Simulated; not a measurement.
# C4H4F2S at 4 levels of theory: results, times and hardware

C4H4F2S (SMILES FC1C=CSC1F) has 11 atoms, and is taken here as neutral and with spin multiplicity 1. A run at the CCSD(T)/def2-SVP level (122 basis functions) finished in 33 s, on 2 threads of an Arm Neoverse V1.

Neighbour distances: C–S 1.77 to 1.84 Å, C–F 1.37 to 1.39 Å, C–C 1.34 to 1.54 Å, C–H 1.09 to 1.10 Å. Single points, computed with an electronic-structure code. Each one ran with 2 threads of an Arm Neoverse V1.
- PBE0 (def2-SVPD, 185 functions; also forces): 9.3 s; energy −751.80732 hartree, HOMO–LUMO gap 6.01 eV, dipole 1.32 D
- MP2 (def2-TZVPP, 284 functions; 11 frozen orbitals): 17 s; energy −751.63615 hartree, correlation energy −1.30619 hartree
- CCSD(T) (def2-SVP, 122 functions; 11 frozen orbitals): 33 s; energy −750.86535 hartree, correlation energy −1.10135 hartree

No ratio to PBE0/def2-SVPD is drawn for MP2/def2-TZVPP or CCSD(T)/def2-SVP, since the runs differ in settings.

Another geometry was used too. Neighbour distances: C–S 1.74 to 1.83 Å, C–F 1.37 to 1.38 Å, C–C 1.33 to 1.54 Å, C–H 1.07 to 1.10 Å. Single point, run with an electronic-structure code. Settings: def2-SVP (122 functions); no search from other starts. r²SCAN-D4 took 4.2 s on 2 threads of an Arm Neoverse V1. Result: energy −752.07865 hartree.

The CCSD(T)/def2-SVP run was launched with `dft run input.yaml --threads 2 --pin off --max-ram 4350MiB --events-out events.jsonl --progress --plain --runs-dir runs`.

Each time is the wall time of a single run on a host shared with other jobs, which makes it rough. The times of the program are those of a development build of December 2026. Unless noted, its times include a search for a lower state from other starts. Results belong to these settings; their convergence is not shown here.
